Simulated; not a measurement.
# What PBE and r²SCAN cost for Pt5Ni

The system is a crystal of composition Pt5Ni. A run at the r²SCAN level (6 atoms, 18×18×4 k mesh) finished in 3.3 min, on 4 threads of an Intel Xeon Platinum 8259CL (Cascade Lake). Every run below took under five minutes.

Cell: 6 atoms, space group P-3m1, edges of 2.772, 2.772 and 13.515 Å, angles of 90°, 90° and 120°, 14.99 Å³ per atom. Single points with forces, stress, bands on a path, DOS, Bader charges, populations and fields on a grid, computed with an electronic-structure code. Settings: an 18×18×4 k mesh; spin-polarised. Hardware for each run: 4 threads of an Intel Xeon Platinum 8259CL (Cascade Lake).

| Method | Basis | Gap (eV) | Pressure (GPa) | Largest force (eV/Å) | Net moment (μB) | Wall time | Notes |
| --- | --- | --- | --- | --- | --- | --- | --- |
| PBE | PAW, 420 eV | none | 0.0 | 0.000 | 1.65 | 79 s | started from an earlier run |
| r²SCAN | PAW, 500 eV | none | −4.7 | 0.103 | 1.85 | 3.3 min |  |

No cost ratio is given, since the runs differ in settings.

The r²SCAN run was launched with `dft run input.yaml --threads 4 --pin off --max-ram 8192MiB --backend cpu --events-out ev --progress --plain --runs-dir out`.

Times are wall-clock times, each measured once on a shared host, where other jobs can slow it. The times of the program are those of a development build of December 2026. With spin, its times can include a search for a lower state. Some runs may not have reached the lowest state. Results belong to these settings; their convergence is not shown here.
